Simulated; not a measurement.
# What PBE and r²SCAN cost for OsSb2

The system is a crystal of composition OsSb2. A relaxation of cell and atoms at the r²SCAN level (3 atoms, 6×6×6 k mesh) finished in 37 s, on 1 thread of a virtual AMD Turin (Zen 5). Every run below took under a minute.

Starting cell: 3 atoms, space group Fm-3m, edges of 4.469 Å, angles of 60°, 21.03 Å³ per atom. Relaxations of cell and atoms, run with an electronic-structure code. Settings: a 6×6×6 k mesh; no spin polarisation.
- PBE (plane waves to 420 eV with PAW): 10 s on 1 thread of an Arm Neoverse V1; relaxed volume 22.27 Å³/atom, no gap
- r²SCAN (plane waves to 500 eV with PAW): 37 s on 1 thread of a virtual AMD Turin (Zen 5); relaxed volume 21.73 Å³/atom, no gap

No cost ratio is given, since the runs differ in hardware and settings.

The r²SCAN run was launched with `dft run input.yaml --threads 1 --pin off --max-ram 3072MiB --backend cpu --events-out ev --progress --plain --runs-dir out`.

Each time is the wall time of a single run on a host shared with other jobs, which makes it rough. The program was a development build of December 2026, and later builds may differ in speed. Results belong to these settings; their convergence is not shown here.
